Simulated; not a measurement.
# Timings for EuZn5: PBE, r²SCAN and more

The system is a crystal of composition EuZn5. A relaxation of cell and atoms at the r²SCAN level (6 atoms, 6×6×8 k mesh) finished in 69 s, on 8 threads of an Arm Neoverse V1.

Starting cell: 6 atoms, space group P6/mmm, edges of 5.501, 5.501 and 4.258 Å, angles of 90°, 90° and 120°, 18.60 Å³ per atom. Relaxations of cell and atoms, computed with an electronic-structure code. Further output: populations. Settings: a 6×6×8 k mesh; spin-polarised.

| Method | Basis | Relaxed volume (Å³/atom) | Gap (eV) | Net moment (μB) | Wall time | Hardware | Notes |
| --- | --- | --- | --- | --- | --- | --- | --- |
| PBE | PAW, 420 eV | 18.17 | none | 6.97 | 18 s | 8 threads, Arm Neoverse V2 | also fields on a grid |
| PBEsol | PAW, 420 eV | 17.01 | none | 6.92 | 25 s | 8 threads, Arm Neoverse V2 | also fields on a grid |
| r²SCAN | PAW, 500 eV | 17.51 | none | 7.02 | 69 s | 8 threads, Arm Neoverse V1 |  |

No ratio to PBE is drawn for r²SCAN, since the runs differ in hardware and settings.

The r²SCAN run was launched with `dft run input.yaml --threads 8 --pin off --max-ram 14336MiB --backend cpu --events-out ev --progress --plain --runs-dir out`.

Times are wall-clock times, each measured once on a shared host, where other jobs can slow it. The program was a development build of December 2026, and later builds may differ in speed. Some runs may not have reached the lowest state. The results hold for the settings shown, and need not be converged.
